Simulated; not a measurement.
# The cost of calculations on CH2F2Si

CH2F2Si has 6 atoms, and is taken here with a charge of +1 and with spin multiplicity 2. A run at the r²SCAN-D4/def2-SVP level (70 basis functions) took 6.3 s, on 1 thread of an AMD EPYC (Zen 3). Every run below took under ten seconds.

Neighbour distances: Si–C 1.87 Å, C–F 1.30 Å, F–H 0.94 Å, C–H 1.09 Å. No bond of normal length joins CHFSi and HF, which come within 2.36 Å. Single points, run with an electronic-structure code. Settings: unrestricted. Hardware for each run: 1 thread of an AMD EPYC (Zen 3).
- r²SCAN-D4 (def2-SVP, 70 functions; no search from other starts): 6.3 s; energy −527.66824 hartree
- HF (STO-3G, 26 functions): 1.1 s; energy −519.94587 hartree

No ratio is drawn from the two times, since the runs differ in settings.

The r²SCAN-D4/def2-SVP run was launched with `dft run input.yaml --threads 1 --pin off --max-ram 2610MiB --events-out events.jsonl --progress --plain --runs-dir runs`.

Each time is the wall time of a single run on a shared host, where other jobs can slow it. The times of the program are those of a development build of December 2026. Unless noted, its times include a search for a lower state from other starts. Results belong to these settings; their convergence is not shown here.
